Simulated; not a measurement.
# CHCl2SiSn: results and run times by method

CHCl2SiSn (SMILES [Cl][Sn]1[C][SiH][Cl]->1) has 6 atoms, and is taken here as neutral and with spin multiplicity 2. A run at the r²SCAN-D4/def2-SVP level (99 basis functions) took 6.6 s, on 2 threads of an Arm Neoverse V2. Every run below took under ten seconds.

Neighbour distances include: Sn–Cl 2.39 to 2.78 Å, Sn–C 2.38 Å, Si–Cl 2.26 Å, Si–C 1.75 Å. Single points, run with an electronic-structure code. Settings: unrestricted. Each run used 2 threads of an Arm Neoverse V2.
- r²SCAN-D4 (def2-SVP, 99 functions; no search from other starts; core potential): 6.6 s; energy −1462.41303 hartree
- HF (STO-3G, 60 functions): 6.9 s; energy −7195.99673 hartree

No cost ratio is given, since the runs differ in settings. ⟨S²⟩ of the unrestricted determinant reaches 1.51, against 0.75 for a pure spin state.

The r²SCAN-D4/def2-SVP run was launched with `dft run input.yaml --threads 2 --pin off --max-ram 4350MiB --events-out events.jsonl --progress --plain --runs-dir runs`.

Each time is the wall time of a single run on a host shared with other jobs, which makes it rough. The times of the program are those of a development build of December 2026. Unless noted, its times include a search for a lower state from other starts. Results belong to these settings; their convergence is not shown here.
